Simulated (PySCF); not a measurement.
# Timings for C6H7F: BHandHLYP and PBE0

C6H7F (SMILES C#CC(F)=C(C)C) has 14 atoms, and is taken here as neutral and with spin multiplicity 1. An NMR calculation at the PBE0/pcSseg-1 level (154 basis functions) took 19 s in PySCF, on 1 thread of an Arm Neoverse V1. Every run below took under a minute.

Neighbour distances: C–F 1.36 Å, C–C 1.20 to 1.50 Å, C–H 1.05 to 1.09 Å. NMR calculations, run with PySCF 2.14.0 (with in-house routines). Settings: pcSseg-1 (154 functions); density fitting. Each run used 1 thread of an Arm Neoverse V1.

| Method | Mean C shielding (ppm) | Mean H shielding (ppm) | HOMO–LUMO gap (eV) | Wall time | Notes |
| --- | --- | --- | --- | --- | --- |
| BHandHLYP | 104.0 | 29.74 | 8.09 | 13 s |  |
| PBE0 | 104.5 | 29.59 | 6.08 | 19 s | also field gradients and fields on a grid |

No cost ratio is given, since the runs differ in settings.

Each time is the wall time of a single run on a shared host, where other jobs can slow it. The results hold for the settings shown, and need not be converged.
